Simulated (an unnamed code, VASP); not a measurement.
# Cu3N at 10 levels of theory: results, times and hardware

The system is a crystal of composition Cu3N. A run at the G₀W₀@PBE level (4 atoms, 3×3×3 k mesh) took 3.9 min in VASP, with 4 MPI ranks on an Intel Xeon 6975P-C (Granite Rapids).

Cell: 4 atoms, space group Pm-3m, edges of 3.807 Å, angles of 90°, 13.79 Å³ per atom. Single points, run with VASP 6.6.1. Settings: no spin polarisation.

| Method | Basis | k mesh | Gap (eV) | Pressure (GPa) | Wall time | Hardware | Notes |
| --- | --- | --- | --- | --- | --- | --- | --- |
| LDA | PAW (Cu, N), 520 eV | 8×8×8 | 0.21 | −8.0 | 37 s | 1 MPI rank, Intel Xeon 6975P-C (Granite Rapids) | also bands on a path |
| PBEsol | PAW (Cu, N), 520 eV | 8×8×8 | 0.14 | −3.5 | 40 s | 1 MPI rank, Intel Xeon 6975P-C (Granite Rapids) | also bands on a path |
| TB-mBJ | PAW (Cu, N), 520 eV | 8×8×8 | 0.34 | – | 2.0 min | 1 MPI rank, Intel Xeon 6975P-C (Granite Rapids) | also bands on a path |
| r²SCAN | PAW (Cu, N), 520 eV | 8×8×8 | 0.30 | −1.2 | 2.4 min | 1 MPI rank, Intel Xeon 6975P-C (Granite Rapids) | also bands on a path |
| HSE06 | PAW (Cu, N), 520 eV | 4×4×4 | 0.95 | 2.0 | 25 min | 1 × NVIDIA H100 + 1 MPI rank, AMD EPYC 7R13 (Zen 3) | also fields on a grid |
| PBE0 | PAW (Cu, N), 520 eV | 4×4×4 | 1.66 | 1.8 | 20 min | 1 MPI rank, Intel Xeon 6975P-C (Granite Rapids) |  |
| G₀W₀@PBE | PAW (Cu_GW, N_GW), 500 eV | 3×3×3 | 2.52 | – | 3.9 min | 4 MPI ranks, Intel Xeon 6975P-C (Granite Rapids) | 208 bands; screening to 130 eV; low-scaling algorithm; PRECFOCK = Fast |
| evGW@PBE | PAW (Cu_GW, N_GW), 500 eV | 3×3×3 | 2.98 | – | 64 s | 4 MPI ranks, Intel Xeon 6975P-C (Granite Rapids) | 208 bands; screening to 130 eV; 4 iterations; PRECFOCK = Fast |
| evGW₀@LDA | PAW (Cu_GW, N_GW), 450 eV | 4×4×4 | 0.42 | – | 17 min | 1 MPI rank, Intel Xeon Platinum 8488C (Sapphire Rapids) | 144 bands; screening to 100 eV; 4 iterations; PRECFOCK = Fast |

On like hardware and at like settings, r²SCAN took about 3.8 times as long as LDA. No ratio to LDA is drawn for the other higher levels, because of different hardware or settings or possibly different loads on the hosts. The gap is 0.09 eV wider with r²SCAN than with LDA. The 2.52 eV of G₀W₀@PBE is a quasiparticle gap; its starting point has 1.61 eV. The times of TB-mBJ, HSE06 and PBE0 include a first step with PBE, which took 16 s, 30 s and 7.2 s. Of the 17 min for evGW₀@LDA, the GW step itself took 16 min.

The starting cell is the same as above. Relaxations of cell and atoms, computed with the unnamed code. Settings: no spin polarisation.

| Method | Basis | k mesh | Relaxed volume (Å³/atom) | Gap (eV) |
| --- | --- | --- | --- | --- |
| PBE | PAW, 420 eV | 7×7×7 | 14.00 | 1.00 |
| r²SCAN | PAW (an earlier set), 500 eV | 8×8×8 | 13.56 | 0.23 |
| PBE0 | PAW, 420 eV | 4×4×4 | 13.96 | 1.65 |

No ratio to PBE is drawn for r²SCAN or PBE0, since the runs differ in hardware and settings.

Each step of the G₀W₀@PBE run was launched with `mpirun -np 4 vasp_std > vasp.out`.

Each time is the wall time of a single run on a shared host, where other jobs can slow it. Other jobs may have used the GPU too. The unnamed code was a development build of December 2026. Gaps are read on the k mesh, which can miss the band edges. The results hold for the settings shown, and need not be converged.
